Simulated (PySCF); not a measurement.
# Timings for C6H8N2: ωB97X-D and PBE0

C6H8N2 (SMILES C=Nc1ccn(C)c1) has 16 atoms, and is taken here as neutral and with spin multiplicity 1. An NMR calculation at the PBE0/pcSseg-1 level (176 basis functions) took 43 s in PySCF, on 1 thread of an AMD EPYC 7B13 (Zen 3). Every run below took under a minute.

Neighbour distances: C–N 1.26 to 1.43 Å, C–C 1.36 to 1.42 Å, C–H 1.07 to 1.09 Å. NMR calculations, run with PySCF 2.14.0 (with in-house routines). Settings: density fitting. Each one ran with 1 thread of an AMD EPYC 7B13 (Zen 3).

| Method | Basis | Mean C shielding (ppm) | Mean H shielding (ppm) | HOMO–LUMO gap (eV) | Wall time | Notes |
| --- | --- | --- | --- | --- | --- | --- |
| PBE0 | pcSseg-1 (176 functions) | 73.8 | 25.96 | 5.60 | 43 s | also field gradients and fields on a grid |
| ωB97X-D | cc-pVDZ (152 functions) | 91.0 | 26.23 | 9.15 | 30 s |  |

No cost ratio is given, since the runs differ in settings.

Each time is the wall time of a single run on a host shared with other jobs, which makes it rough. Results belong to these settings; their convergence is not shown here.
